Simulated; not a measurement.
The cost of calculations on C2H6CuO

C2H6CuO has 10 atoms, and is taken here with a charge of +1 and with spin multiplicity 1. A run at the r²SCAN-D4/def2-SVP level (103 basis functions) finished in 2.1 s, on 2 threads of an Arm Neoverse V1. Every run below took under ten seconds.

Neighbour distances include: Cu–O 1.99 Å, C–O 1.40 Å, C–C 1.31 Å, Cu–H 1.65 to 1.69 Å. Single points, run with an electronic-structure code. Each run used 2 threads of an Arm Neoverse V1.

Method     Basis                     Energy (hartree)  Wall time  Notes
r²SCAN-D4  def2-SVP (103 functions)  −1794.81846       2.1 s      no search from other starts
HF         STO-3G (39 functions)     −1772.02765       1.1 s

No cost ratio is given, since the runs differ in settings.

The r²SCAN-D4/def2-SVP run was launched with:
    dft run input.yaml --threads 2 --pin off --max-ram 4350MiB --events-out events.jsonl --progress --plain --runs-dir runs

Each time is the wall time of a single run on a host shared with other jobs, which makes it rough. The times of the program are those of a development build of December 2026. Unless noted, its times include a search for a lower state from other starts. The results hold for the settings shown, and need not be converged.
